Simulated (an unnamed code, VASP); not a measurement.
# RbYS2: results and run times by method

The system is a crystal of composition RbYS2. A run at the HSE06 level (4 atoms, 3×3×3 k mesh) took 6.6 min in VASP, with 1 MPI rank on an Intel Xeon 6975P-C (Granite Rapids).

Starting cell: 4 atoms, space group R-3m, edges of 4.019, 4.019 and 7.909 Å, angles of 75.3°, 104.7° and 120°, 26.44 Å³ per atom. Relaxation of cell and atoms, run with the unnamed code. Further output: DOS, Bader charges, populations and fields on a grid. Settings: plane waves to 500 eV with PAW; a 6×6×6 k mesh; no spin polarisation; started from an earlier run; r²SCAN. Result: relaxed volume 27.42 Å³/atom, gap 2.73 eV.

Another cell: 4 atoms, space group R-3m, edges of 4.101, 4.101 and 8.071 Å, angles of 75.3°, 104.7° and 120°, 28.10 Å³ per atom. Single point with forces and stress, computed with VASP 6.6.1. Settings: plane waves to 400 eV with PAW (Rb_sv, S, Y_sv); a 3×3×3 k mesh; no spin polarisation. HSE06 took 6.6 min with 1 MPI rank on an Intel Xeon 6975P-C (Granite Rapids). Result: gap 3.59 eV, pressure −1.5 GPa, largest force 0.227 eV/Å.

The time of HSE06 includes a first step with PBE, which took 9.1 s.

Each step of the HSE06 run was launched with `mpirun -np 1 vasp_std > vasp.out`.

Times are wall-clock times, each measured once on a host shared with other jobs, which makes it rough. The unnamed code was a development build of December 2026. Gaps are read on the k mesh, which can miss the band edges. Results belong to these settings; their convergence is not shown here.
